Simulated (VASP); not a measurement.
# How long does HSE06 take for Ga5Al11P16?

The system is a periodic cell of composition Ga5Al11P16. A run at the HSE06 level (64 atoms, 1×1×1 k mesh) took 4.2 min in VASP, on one NVIDIA H100 GPU and 1 MPI rank on an AMD EPYC 7R13 (Zen 3).

Cell: 64 atoms, space group P1, edges of 10.924 Å, angles of 90°, 20.37 Å³ per atom. Single points with forces and stress, run with VASP 6.6.1. Settings: plane waves to 520 eV with PAW (Al, Ga_d, P); no spin polarisation.

| Method | k mesh | Gap (eV) | Pressure (GPa) | Largest force (eV/Å) | Wall time | Hardware | Notes |
| --- | --- | --- | --- | --- | --- | --- | --- |
| PBEsol | 1×1×1 shifted | 2.01 | 0.0 | 0.043 | 59 min | 1 MPI rank, virtual AMD Turin | symmetry off |
| HSE06 | 1×1×1 | 2.27 | 0.7 | 0.095 | 4.2 min | 1 × NVIDIA H100 + 1 MPI rank, AMD EPYC 7R13 (Zen 3) | PRECFOCK = Fast |

No ratio is drawn from the two times, since the runs differ in hardware and settings. The time of HSE06 includes a first step with PBE, which took 57 s. A busy host probably lengthened the run of PBEsol.

Each step of the HSE06 run was launched with `mpirun -np 1 vasp_gam > vasp.out`.

Each time is the wall time of a single run on a shared host, where other jobs can slow it. Other jobs may have used the GPU too. Gaps are read on the k mesh, which can miss the band edges. Results belong to these settings; their convergence is not shown here.
